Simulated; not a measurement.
# How long does PBE0 take for Al2B4?

Al2B4 has 6 atoms, and is taken here as neutral and with spin multiplicity 1. A run at the PBE0-D4/def2-TZVP level (198 basis functions) took 2.4 s, on 4 threads of an Arm Neoverse V2.

Neighbour distances: Al–B 2.11 to 2.39 Å, B–B 1.57 to 1.74 Å. Single points, computed with an electronic-structure code. Settings: def2-TZVP (198 functions); no search from other starts. Each run used 4 threads of an Arm Neoverse V2.

| Method | Energy (hartree) | HOMO–LUMO gap (eV) | Wall time | Notes |
| --- | --- | --- | --- | --- |
| PBE-D4 | −583.66837 | 0.36 | 1.7 s | started from an earlier run |
| r²SCAN-D4 | −583.95283 | 0.46 | 3.6 s | started from an earlier run |
| PBE0-D4 | −583.70529 | 1.63 | 2.4 s |  |

No ratio to PBE-D4 is drawn for r²SCAN-D4 or PBE0-D4, because of different settings or a start from an earlier run.

The PBE0-D4 run was launched with `dft run in.yaml --threads 4 --pin off --events-out ev --progress --plain --max-ram 4787MiB`.

Times are wall-clock times, each measured once on a host shared with other jobs, which makes it rough. The program was a development build of December 2026, and later builds may differ in speed. The results hold for the settings shown, and need not be converged.
